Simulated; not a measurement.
# C5O5W: results and run times by method

C5O5W has 11 atoms, and is taken here with a charge of +2 and with spin multiplicity 1. A run at the B2PLYP/def2-TZVPP level needed 30 s, on 4 threads of an Arm Neoverse V2. Every run below took under five minutes.

Neighbour distances: W–C 2.02 to 2.17 Å, C–O 1.11 to 1.12 Å. Single points, computed with an electronic-structure code. Settings: def2-TZVPP; core potential. Each run used 4 threads of an Arm Neoverse V2.

| Method | Energy (hartree) | Wall time | Notes |
| --- | --- | --- | --- |
| LDA | −628.77883 | 6.2 s |  |
| PBE-D4 | −632.73175 | 9.5 s |  |
| r²SCAN-D4 | −633.03008 | 17 s |  |
| B3LYP-D4 | −633.31070 | 15 s |  |
| PBE0-D4 | −632.64387 | 13 s |  |
| ωB97M-V | −633.06604 | 93 s |  |
| B2PLYP | −632.79685 | 30 s | 10 frozen orbitals |

At the same numerical settings on the same kind of machine, r²SCAN-D4 took about 1.8 times as long as PBE-D4, ωB97M-V about 9.7 times and B2PLYP about 3.2 times.

The B2PLYP run was launched with `dft run input.yaml --threads 4 --pin off --max-ram 10240MiB --backend cpu --events-out ev --progress --plain --runs-dir out`.

Each time is the wall time of a single run on a shared host, where other jobs can slow it. The times of the program are those of a development build of December 2026. Unless noted, its times include a search for a lower state from other starts. Results belong to these settings; their convergence is not shown here.
